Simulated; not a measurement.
# The cost of calculations on C5H5Cl2N

C5H5Cl2N (SMILES N#CC1(C(Cl)Cl)CC1) has 13 atoms, and is taken here as neutral and with spin multiplicity 1. A run at the CCSD(T)/def2-SVP level (145 basis functions) needed 32 s, on 4 threads of an Arm Neoverse V1. Every run below took under a minute.

Neighbour distances: C–Cl 1.80 Å, C–N 1.17 Å, C–C 1.45 to 1.53 Å, C–H 1.10 to 1.11 Å. Single points, computed with an electronic-structure code. Each run used 4 threads of an Arm Neoverse V1.

| Method | Basis | Energy (hartree) | Correlation energy (hartree) | Wall time | Notes |
| --- | --- | --- | --- | --- | --- |
| MP2 | def2-TZVPP (340 functions) | −1167.14294 | −1.38549 | 11 s | 16 frozen orbitals |
| CCSD(T) | def2-SVP (145 functions) | −1166.36556 | −1.19917 | 32 s | 16 frozen orbitals |

No cost ratio is given, since the runs differ in settings.

Another geometry was used too. Neighbour distances: C–Cl 1.79 Å, C–N 1.14 Å, C–C 1.43 to 1.51 Å, C–H 1.08 to 1.09 Å. Single point, run with an electronic-structure code. Settings: def2-SVP (145 functions); no search from other starts. r²SCAN-D4 took 2.3 s on 4 threads of an Arm Neoverse V1. Result: energy −1167.96665 hartree.

The CCSD(T)/def2-SVP run was launched with `dft run input.yaml --threads 4 --pin off --max-ram 7830MiB --events-out events.jsonl --progress --plain --runs-dir runs`.

Times are wall-clock times, each measured once on a host shared with other jobs, which makes it rough. The times of the program are those of a development build of December 2026. Unless noted, its times include a search for a lower state from other starts. The results hold for the settings shown, and need not be converged.
